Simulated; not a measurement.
# What HF and r²SCAN cost for C4H6BFGe

C4H6BFGe (SMILES FC1=CC=[C]([GeH3])B1) has 13 atoms, and is taken here as neutral and with spin multiplicity 1. A run at the r²SCAN-D4/def2-SVP level (146 basis functions) took 5.4 s, on 2 threads of an Arm Neoverse V1. Every run below took under ten seconds.

Neighbour distances include: Ge–C 1.94 Å, C–F 1.35 Å, C–C 1.34 to 1.48 Å, B–C 1.57 to 1.58 Å. Single points, computed with an electronic-structure code. Each run used 2 threads of an Arm Neoverse V1.

| Method | Basis | Energy (hartree) | HOMO–LUMO gap (eV) | Wall time | Notes |
| --- | --- | --- | --- | --- | --- |
| r²SCAN-D4 | def2-SVP (146 functions) | −2357.01499 | 1.60 | 5.4 s | no search from other starts |
| HF | STO-3G (54 functions) | −2327.22824 | – | 0.49 s |  |

No cost ratio is given, since the runs differ in settings.

The r²SCAN-D4/def2-SVP run was launched with `dft run input.yaml --threads 2 --pin off --max-ram 5220MiB --events-out events.jsonl --progress --plain --runs-dir runs`.

Each time is the wall time of a single run on a shared host, where other jobs can slow it. The times of the program are those of a development build of December 2026. Unless noted, its times include a search for a lower state from other starts. Results belong to these settings; their convergence is not shown here.
